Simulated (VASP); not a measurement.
# RbBH4 at 2 levels of theory: results, times and hardware

The system is a crystal of composition RbBH4. A run at the r²SCAN level (12 atoms, 8×8×8 k mesh) needed 6.8 min in VASP, with 1 MPI rank on an Intel Xeon Platinum 8488C (Sapphire Rapids). Every run below took under ten minutes.

Cell: 12 atoms, space group P-4m2, edges of 5.273 Å, angles of 123.3°, 123.3° and 84.3°, 8.16 Å³ per atom. Single points with forces, stress and field gradients, run with VASP 6.6.1. Settings: an 8×8×8 k mesh; no spin polarisation.

| Method | Basis | Gap (eV) | Pressure (GPa) | Largest force (eV/Å) | Wall time | Hardware |
| --- | --- | --- | --- | --- | --- | --- |
| PBE | PAW (B, H, Rb_sv), 420 eV | 4.81 | 24.9 | 0.009 | 2.1 min | 1 MPI rank, AMD EPYC 7R13 (Zen 3) |
| r²SCAN | PAW (B, H, Rb_sv), 520 eV | 5.26 | 24.2 | 0.177 | 6.8 min | 1 MPI rank, Intel Xeon Platinum 8488C (Sapphire Rapids) |

No ratio is drawn from the two times, since the runs differ in hardware and settings. The time of r²SCAN includes a first step with PBE, which took 2.0 min. A busy host probably lengthened the run of PBE.

Each step of the r²SCAN run was launched with `mpirun -np 1 vasp_std > vasp.out`.

Times are wall-clock times, each measured once on a host shared with other jobs, which makes it rough. Gaps are read on the k mesh, which can miss the band edges. The results hold for the settings shown, and need not be converged.
